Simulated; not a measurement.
# Ge127As at 2 levels of theory: results, times and hardware

The system is a supercell of composition Ge127As with a charge of +1 per cell. A run at the HSE06 level (128 atoms, 1×1×1 shifted k mesh) took 4.3 min, on one NVIDIA GB200 GPU and 8 threads of an Arm Neoverse V2.

Cell: 128 atoms, edges of 16.053 Å, angles of 60°, 22.85 Å³ per atom. Single points with forces, populations and analysis of states, computed with an electronic-structure code. Settings: a 1×1×1 shifted k mesh; no spin polarisation; symmetry off. Hardware for each run: one NVIDIA GB200 GPU and 8 threads of an Arm Neoverse V2.
- r²SCAN (plane waves to 500 eV with PAW): 14 s; gap 0.52 eV, largest force 0.030 eV/Å
- HSE06 (plane waves to 420 eV with PAW): 4.3 min; largest force 0.056 eV/Å

No ratio is drawn from the two times, since the runs differ in settings. At one k point in this cell, the results of HSE06 may be off.

The HSE06 run was launched with `dft run in.yaml --threads 8 --pin off --max-ram 118750MiB --runs-dir r --events-out ev --progress --plain --backend cuda --devices 0, --max-vram 170GiB`.

Times are wall-clock times, each measured once on a host shared with other jobs, which makes it rough. Other jobs may have used the GPU too. The times of the program are those of a development build of December 2026. Gaps lie between the cell's highest filled and lowest empty level on the k mesh. Results belong to these settings; their convergence is not shown here.
